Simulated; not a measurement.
# C5H6B2O: results and run times by method

C5H6B2O (SMILES B1C=C2[BH2-][O+]=CC2=C1) has 14 atoms, and is taken here as neutral and with spin multiplicity 1. A run at the CCSD(T)/def2-SVP level (142 basis functions) took 45 s, on 2 threads of an Intel Xeon Platinum 8488C (Sapphire Rapids).

Neighbour distances include: C–O 1.25 Å, B–O 1.68 Å, C–C 1.35 to 1.52 Å, B–C 1.54 to 1.65 Å. Single points, run with an electronic-structure code. Hardware for each run: 2 threads of an Intel Xeon Platinum 8488C (Sapphire Rapids).

| Method | Basis | Energy (hartree) | Correlation energy (hartree) | Wall time | Notes |
| --- | --- | --- | --- | --- | --- |
| MP2 | def2-TZVPP (332 functions) | −318.30319 | −1.19971 | 19 s | 8 frozen orbitals |
| CCSD(T) | def2-SVP (142 functions) | −317.83494 | −1.08524 | 45 s | 8 frozen orbitals |

No ratio is drawn from the two times, since the runs differ in settings.

Another geometry was used too. Neighbour distances include: C–O 1.25 Å, B–O 1.56 Å, C–C 1.34 to 1.50 Å, B–C 1.54 to 1.61 Å. Single point, run with an electronic-structure code. Settings: def2-SVP (142 functions); no search from other starts. r²SCAN-D4 took 2.5 s on 2 threads of an Intel Xeon Platinum 8488C (Sapphire Rapids). Result: energy −318.56030 hartree, HOMO–LUMO gap 1.22 eV.

The CCSD(T)/def2-SVP run was launched with `dft run input.yaml --threads 2 --pin off --max-ram 5220MiB --events-out events.jsonl --progress --plain --runs-dir runs`.

Times are wall-clock times, each measured once on a host shared with other jobs, which makes it rough. The program was a development build of December 2026, and later builds may differ in speed. Unless noted, its times include a search for a lower state from other starts. Results belong to these settings; their convergence is not shown here.
